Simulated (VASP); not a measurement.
# KCeS2 at 2 levels of theory: results, times and hardware

The system is a crystal of composition KCeS2. A run at the PBE0 level (4 atoms, 4×4×4 k mesh) finished in 2.6 h in VASP, with 4 MPI ranks on an Intel Xeon Platinum 8375C (Ice Lake).

Cell: 4 atoms, space group R-3m, edges of 7.723 Å, angles of 31.8°, 28.46 Å³ per atom. Single points with forces, stress and populations, computed with VASP 6.6.1. Settings: spin-polarised.

| Method | Basis | k mesh | Gap (eV) | Pressure (GPa) | Largest force (eV/Å) | Net moment (μB) | Wall time | Hardware |
| --- | --- | --- | --- | --- | --- | --- | --- | --- |
| PBE | PAW (Ce, K_sv, S), 520 eV | 7×7×7 | 0.19 | −0.1 | 0.101 | 1.00 | 19 min | 1 MPI rank, Intel Xeon 6975P-C (Granite Rapids) |
| PBE0 | PAW (Ce, K_sv, S), 400 eV | 4×4×4 | 3.70 | −0.2 | 0.064 | 1.00 | 2.6 h | 4 MPI ranks, Intel Xeon Platinum 8375C (Ice Lake) |

No ratio is drawn from the two times, since the runs differ in hardware and settings. The time of PBE0 includes a first step with PBE, which took 2.2 min.

Each step of the PBE0 run was launched with `mpirun -np 4 vasp_std > vasp.out`.

Each time is the wall time of a single run on a shared host, where other jobs can slow it. Gaps are read on the k mesh, which can miss the band edges. Some runs may not have reached the lowest state. The results hold for the settings shown, and need not be converged.
